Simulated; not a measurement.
# Timings for C4H7FSi: PBE, CCSD(T) and more

C4H7FSi (SMILES CC(F)=C=C[SiH3]) has 13 atoms, and is taken here as neutral and with spin multiplicity 1. A run at the CCSD(T)/def2-TZVPP level (295 basis functions) finished in 7.3 min, on 4 threads of an Intel Xeon Platinum 8488C (Sapphire Rapids). Every run below took under ten minutes.

Neighbour distances include: Si–C 1.87 Å, C–F 1.35 Å, C–C 1.30 to 1.48 Å, Si–H 1.48 to 1.49 Å. Single points, computed with an electronic-structure code. Each run used 4 threads of an Intel Xeon Platinum 8488C (Sapphire Rapids).

| Method | Basis | Energy (hartree) | Correlation energy (hartree) | HOMO–LUMO gap (eV) | Dipole (D) | Wall time | Notes |
| --- | --- | --- | --- | --- | --- | --- | --- |
| PBE-D4 | def2-TZVPP (295 functions) | −545.56743 | – | 3.94 | 1.52 | 2.2 s | also forces |
| r²SCAN-D4 | def2-TZVPP (295 functions) | −545.85331 | – | 4.32 | 1.59 | 3.4 s | also forces |
| PBE0-D4 | def2-TZVPP (295 functions) | −545.61057 | – | 6.13 | – | 2.5 s |  |
| ωB97M-V | def2-TZVPP (295 functions) | −545.89044 | – | 10.44 | 1.62 | 8.5 s | also forces |
| ωB97X-V | def2-TZVPP (295 functions) | −545.88806 | – | 10.67 | – | 6.0 s |  |
| B2PLYP | def2-TZVPP (295 functions) | −545.69622 | – | – | – | 5.5 s | 10 frozen orbitals |
| MP2 | def2-QZVPP (565 functions) | −545.06816 | −1.08444 | – | – | 25 s | 10 frozen orbitals |
| CCSD(T) | def2-TZVPP (295 functions) | −545.06832 | −1.10467 | – | – | 7.3 min | 10 frozen orbitals |

On like hardware and at like settings, r²SCAN-D4/def2-TZVPP took about 1.5 times as long as PBE-D4/def2-TZVPP, and ωB97M-V/def2-TZVPP about 3.9 times. No ratio to PBE-D4/def2-TZVPP is drawn for the other higher levels, since the runs differ in settings.

The CCSD(T)/def2-TZVPP run was launched with `dft run in.yaml --threads 4 --pin off --events-out ev --progress --plain --max-ram 10444MiB`.

Each time is the wall time of a single run on a host shared with other jobs, which makes it rough. The times of the program are those of a development build of December 2026. Unless noted, its times include a search for a lower state from other starts. Results belong to these settings; their convergence is not shown here.
